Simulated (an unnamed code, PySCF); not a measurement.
# C5H7N: results and run times by method

C5H7N (SMILES CC#CC(C)=N) has 13 atoms, and is taken here as neutral and with spin multiplicity 1.

Neighbour distances: C–N 1.27 Å, C–C 1.20 to 1.50 Å, N–H 1.02 Å, C–H 1.09 Å. Single points, computed with the unnamed code. Each one ran with 4 threads of an Arm Neoverse V2.

| Method | Basis | Energy (hartree) | Wall time | Notes |
| --- | --- | --- | --- | --- |
| r²SCAN-D4 | def2-SVP (119 functions) | −249.08357 | 1.1 s | no search from other starts |
| HF | STO-3G (37 functions) | −244.72773 | 0.12 s |  |

No cost ratio is given, since the runs differ in settings.

Another geometry was used too. Neighbour distances: C–N 1.26 Å, C–C 1.20 to 1.50 Å, N–H 1.02 Å, C–H 1.09 Å. TDDFT calculation with polarisability, run with PySCF 2.14.0 (with in-house routines). Settings: aug-cc-pVDZ (201 functions); density fitting; continuum solvent, acetonitrile; ωB97X (1 singlet). Result: lowest singlet excitation 5.05 eV, HOMO–LUMO gap 11.05 eV.

The r²SCAN-D4/def2-SVP run was launched with `dft run input.yaml --threads 4 --pin off --max-ram 8700MiB --events-out events.jsonl --progress --plain --runs-dir runs`.

Times are wall-clock times, each measured once on a host shared with other jobs, which makes it rough. The times of the unnamed code are those of a development build of December 2026. Unless noted, its times include a search for a lower state from other starts. The results hold for the settings shown, and need not be converged.
